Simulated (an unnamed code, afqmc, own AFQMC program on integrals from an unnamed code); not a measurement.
# The cost of calculations on CH2N

CH2N has 4 atoms, and is taken here as neutral and with spin multiplicity 2. A run at the CCSD(T)/def2-QZVPP level (174 basis functions) finished in 8.0 s in the unnamed code, on one NVIDIA H100 GPU and 1 thread of an AMD EPYC 7R13 (Zen 3).

Neighbour distances: C–N 1.29 Å, N–H 1.02 Å. The geometry need not be a minimum. Single points, computed with the unnamed code.

| Method | Basis | Energy (hartree) | Correlation energy (hartree) | Wall time | Hardware | Notes |
| --- | --- | --- | --- | --- | --- | --- |
| BLYP | cc-pVDZ (38 functions) | −93.90507 | – | 0.76 s | 1 thread, Arm Neoverse V1 | unrestricted |
| PBE | cc-pVDZ (38 functions) | −93.81744 | – | 0.72 s | 1 thread, Arm Neoverse V1 | unrestricted |
| r²SCAN | cc-pVDZ (38 functions) | −93.88397 | – | 1.6 s | 1 thread, Arm Neoverse V1 | unrestricted |
| HF | cc-pVDZ (38 functions) | −93.39110 | – | 0.18 s | 1 thread, Arm Neoverse V1 | unrestricted |
| B3LYP | cc-pVDZ (38 functions) | −93.93945 | – | 0.72 s | 1 thread, Arm Neoverse V1 | unrestricted |
| HSE06 | cc-pVDZ (38 functions) | −93.82082 | – | 0.96 s | 1 thread, Arm Neoverse V1 | unrestricted |
| ωB97M-V | cc-pVDZ (38 functions) | −93.89796 | – | 2.7 s | 1 thread, Arm Neoverse V1 | unrestricted |
| B2PLYP | cc-pVDZ (38 functions) | −93.84035 | – | 0.90 s | 1 thread, Arm Neoverse V1 | 2 frozen orbitals; unrestricted |
| MP2 | cc-pVDZ (38 functions) | −93.64871 | −0.25761 | 0.21 s | 1 thread, Arm Neoverse V1 | 2 frozen orbitals; unrestricted |
| RPA@PBE | cc-pVDZ (38 functions) | −93.81044 | −0.43676 | 0.87 s | 1 thread, Arm Neoverse V1 | 2 frozen orbitals; unrestricted |
| CCSD(T) | cc-pVDZ (38 functions) | −93.68361 | −0.29251 | 2.6 s | 1 thread, Arm Neoverse V1 | 2 frozen orbitals; unrestricted; also forces |
| CCSD(T) | def2-QZVPP (174 functions) | −93.80267 | −0.37726 | 8.0 s | 1 × NVIDIA H100 + 1 thread, AMD EPYC 7R13 (Zen 3) | 2 frozen orbitals; unrestricted |
| CCSDT(Q) | cc-pVDZ (38 functions) | −93.68502 | −0.29392 | 16 s | 1 thread, Arm Neoverse V1 | 2 frozen orbitals; unrestricted |
| full CI | STO-3G (12 functions) | −92.30633 | – | 1.4 s | 1 thread, Arm Neoverse V1 | no frozen orbitals; restricted open-shell; scalar-relativistic |

No ratio to PBE/cc-pVDZ is drawn for the higher levels, because of different hardware or settings or searches for a lower state. CCSDT(Q)/cc-pVDZ lies 1.41 millihartree below CCSD(T)/cc-pVDZ.

The geometry is the same as above. Single points, computed with afqmc (an in-house AFQMC program). Settings: cc-pVDZ (38 functions); unrestricted; 11 correlated electrons; integrals made beforehand.

| Method | Energy (hartree) | Hardware | Notes |
| --- | --- | --- | --- |
| AFQMC/HF | −93.68684 | 1 thread, Arm Neoverse V1 | phaseless, with the HF trial state; statistical error 1.79 millihartree |
| AFQMC/HF | −93.68646 | 1 × NVIDIA H100 + 2 threads, AMD EPYC 7R13 (Zen 3) | phaseless, with the HF trial state; statistical error 0.96 millihartree |

The CCSD(T)/def2-QZVPP run was launched with `dft run in.yaml --threads 1 --pin off --events-out ev --progress --plain --max-ram 24576MiB --backend cuda --devices 0, --max-vram 18GiB`.

Each time is the wall time of a single run on a host shared with other jobs, which makes it rough. Other jobs may have used the GPU too. The times of the unnamed code are those of a development build of December 2026. Unless noted, its times include a search for a lower state from other starts. Results belong to these settings; their convergence is not shown here.
